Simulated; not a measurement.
# InBH4 at 3 levels of theory: results, times and hardware

InBH4 (SMILES [BH3-][InH+]) has 6 atoms, and is taken here as neutral and with spin multiplicity 1. A run at the CCSD(T)/def2-TZVPP level (137 basis functions) needed 21 s, on 2 threads of an Intel Xeon at 2.5 GHz (Skylake/Cascade Lake).

Neighbour distances: In–B 2.21 Å, In–H 1.76 Å, B–H 1.21 Å. Single points, computed with an electronic-structure code. Settings: core potential. Hardware for each run: 2 threads of an Intel Xeon at 2.5 GHz (Skylake/Cascade Lake).

| Method | Basis | Energy (hartree) | Correlation energy (hartree) | HOMO–LUMO gap (eV) | Dipole (D) | Wall time | Notes |
| --- | --- | --- | --- | --- | --- | --- | --- |
| PBE0 | def2-TZVPD (129 functions) | −217.31855 | – | 5.01 | 3.33 | 4.2 s | also forces |
| CCSD(T) | def2-TZVPP (137 functions) | −216.63442 | −0.45353 | – | – | 21 s | 5 frozen orbitals |

No ratio is drawn from the two times, since the runs differ in settings.

Another geometry was used too. Neighbour distances: In–B 2.47 Å, In–H 1.99 Å, B–H 1.18 Å. Single point, run with an electronic-structure code. Settings: def2-SVP (60 functions); no search from other starts; core potential. r²SCAN-D4 took 1.9 s on 2 threads of an Intel Xeon at 2.5 GHz (Skylake/Cascade Lake). Result: energy −217.35608 hartree.

The CCSD(T)/def2-TZVPP run was launched with `dft run input.yaml --threads 2 --pin off --max-ram 4350MiB --events-out events.jsonl --progress --plain --runs-dir runs`.

Each time is the wall time of a single run on a shared host, where other jobs can slow it. The times of the program are those of a development build of December 2026. Unless noted, its times include a search for a lower state from other starts. Results belong to these settings; their convergence is not shown here.
